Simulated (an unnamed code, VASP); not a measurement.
# What PBE and r²SCAN cost for HgH2SeO5

The system is a periodic cell of composition HgH2SeO5. A run at the r²SCAN level (36 atoms, 4×3×3 k mesh) took 5.2 min in VASP, on one NVIDIA H100 GPU and 4 MPI ranks on an AMD EPYC 7R13 (Zen 3).

Cell: 36 atoms, space group P2_1/c, edges of 7.745, 7.717 and 8.248 Å, angles of 90°, 120° and 90°, 11.86 Å³ per atom. Single point with forces, stress and field gradients, computed with VASP 6.6.1. Settings: plane waves to 580 eV with PAW (H, Hg, O, Se); a 4×3×3 k mesh; no spin polarisation. r²SCAN took 5.2 min on one NVIDIA H100 GPU and 4 MPI ranks on an AMD EPYC 7R13 (Zen 3). Result: gap 2.00 eV, pressure −1.4 GPa, largest force 0.443 eV/Å.

The time of r²SCAN includes a first step with PBE, which took 2.5 min. A busy host probably lengthened the run of r²SCAN.

Starting cell: 36 atoms, space group P2_1/c, edges of 7.745, 7.717 and 8.248 Å, angles of 90°, 120° and 90°, 11.86 Å³ per atom. Relaxation of the atoms, run with the unnamed code. Further output: populations, fields on a grid and field gradients. Settings: plane waves to 420 eV with PAW; a 4×3×3 k mesh; no spin polarisation; PBE. Result: gap 1.59 eV.

Each step of the r²SCAN run was launched with `mpirun -np 4 vasp_std > vasp.out`.

Times are wall-clock times, each measured once on a host shared with other jobs, which makes it rough. Other jobs may have used the GPU too. Gaps are read on the k mesh, which can miss the band edges. Results belong to these settings; their convergence is not shown here.
